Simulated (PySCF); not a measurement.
# The cost of calculations on C5H12BNO

C5H12BNO (SMILES [BH3-][N+]#CCOC(C)C) has 20 atoms, and is taken here as neutral and with spin multiplicity 1. An NMR calculation at the PBE0/pcSseg-1 level (196 basis functions) needed 30 s in PySCF, on 1 thread of an Intel Xeon Platinum 8488C (Sapphire Rapids). Every run below took under a minute.

Neighbour distances include: C–O 1.40 to 1.43 Å, C–N 1.15 Å, B–N 1.46 Å, C–C 1.45 to 1.53 Å. NMR calculations, run with PySCF 2.14.0 (with in-house routines). Settings: pcSseg-1 (196 functions); density fitting. Hardware for each run: 1 thread of an Intel Xeon Platinum 8488C (Sapphire Rapids).
- OPBE: 45 s; mean C shielding 129.2 ppm, mean H shielding 29.38 ppm, HOMO–LUMO gap 4.68 eV
- PBE0 (also field gradients): 30 s; mean C shielding 126.5 ppm, mean H shielding 29.48 ppm, HOMO–LUMO gap 6.77 eV

No cost ratio is given, since the runs differ in settings.

Times are wall-clock times, each measured once on a shared host, where other jobs can slow it. Results belong to these settings; their convergence is not shown here.
